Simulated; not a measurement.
# CH4ClGeLi at 2 levels of theory: results, times and hardware

CH4ClGeLi has 8 atoms, and is taken here as neutral and with spin multiplicity 1. A run at the r²SCAN-D4/def2-SVP level (93 basis functions) took 1.6 s, on 2 threads of an Intel Xeon at 2.7 GHz. Every run below took under ten seconds.

Neighbour distances: Ge–Cl 2.19 Å, Li–C 1.94 Å, Ge–H 1.72 Å, C–H 1.09 Å. No bond of normal length joins CH3Li and GeHCl, which come within 2.41 Å. Single points, computed with an electronic-structure code. Hardware for each run: 2 threads of an Intel Xeon at 2.7 GHz.
- r²SCAN-D4 (def2-SVP, 93 functions; no search from other starts): 1.6 s; energy −2584.72286 hartree
- HF (STO-3G, 41 functions): 0.33 s; energy −2553.33304 hartree

No cost ratio is given, since the runs differ in settings.

The r²SCAN-D4/def2-SVP run was launched with `dft run input.yaml --threads 2 --pin off --max-ram 4350MiB --events-out events.jsonl --progress --plain --runs-dir runs`.

Times are wall-clock times, each measured once on a shared host, where other jobs can slow it. The program was a development build of December 2026, and later builds may differ in speed. Unless noted, its times include a search for a lower state from other starts. The results hold for the settings shown, and need not be converged.
